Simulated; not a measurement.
# How long does PBE0-DH take for C2H9BO4?

C2H9BO4 has 16 atoms, and is taken here with a charge of +1 and with spin multiplicity 2. A run at the PBE0-DH/aug-cc-pVDZ level (242 basis functions) took 77 s, on 4 threads of an Intel Xeon 6975P-C (Granite Rapids). Every run below took under five minutes.

Neighbour distances: C–O 1.40 Å, B–O 1.37 Å, O–H 0.96 Å, C–H 1.09 to 1.10 Å. No bond of normal length joins C2H6O and BH3O3, which come within 2.79 Å. Single point with forces, computed with an electronic-structure code. Settings: aug-cc-pVDZ (242 functions); unrestricted. PBE0-DH (7 frozen orbitals) took 77 s on 4 threads of an Intel Xeon 6975P-C (Granite Rapids). Result: energy −406.73608 hartree.

Another geometry was used too. Neighbour distances: C–O 1.40 to 1.49 Å, B–O 1.34 to 1.41 Å, O–H 0.95 to 1.02 Å, C–H 1.05 to 1.13 Å. No bond of normal length joins C2H6O and BH3O3, which come within 2.74 Å. The geometry need not be a minimum. Single point with forces, run with an electronic-structure code. Settings: STO-3G (44 functions); unrestricted. LDA took 2.7 s on 4 threads of an Intel Xeon 6975P-C (Granite Rapids). Result: energy −398.52976 hartree.

The PBE0-DH/aug-cc-pVDZ run was launched with `dft run in.yaml --threads 4 --pin off --events-out ev --progress --plain --max-ram 11315MiB`.

Each time is the wall time of a single run on a shared host, where other jobs can slow it. The program was a development build of December 2026, and later builds may differ in speed. Unless noted, its times include a search for a lower state from other starts. The results hold for the settings shown, and need not be converged.
